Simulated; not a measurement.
# CuPS: results and run times by method

CuPS (SMILES [P]1=[S+][Cu-]1) has 3 atoms, and is taken here as neutral and with spin multiplicity 1. A run at the r²SCAN-D4/def2-SVP level (67 basis functions) finished in 9.3 s, on 1 thread of an Intel Xeon at 2.5 GHz (Skylake/Cascade Lake).

Neighbour distances: Cu–S 2.18 Å, Cu–P 2.22 Å, P–S 2.03 Å. Single points, computed with an electronic-structure code. Each one ran with 1 thread of an Intel Xeon at 2.5 GHz (Skylake/Cascade Lake).
- r²SCAN-D4 (def2-SVP, 67 functions; no search from other starts): 9.3 s; energy −2379.50388 hartree
- HF (STO-3G, 36 functions): 12 s; energy −2350.40188 hartree

No ratio is drawn from the two times, since the runs differ in settings. A busy host probably lengthened the runs of r²SCAN-D4/def2-SVP and HF/STO-3G.

The r²SCAN-D4/def2-SVP run was launched with `dft run input.yaml --threads 1 --pin off --max-ram 2610MiB --events-out events.jsonl --progress --plain --runs-dir runs`.

Each time is the wall time of a single run on a shared host, where other jobs can slow it. The times of the program are those of a development build of December 2026. Unless noted, its times include a search for a lower state from other starts. The results hold for the settings shown, and need not be converged.
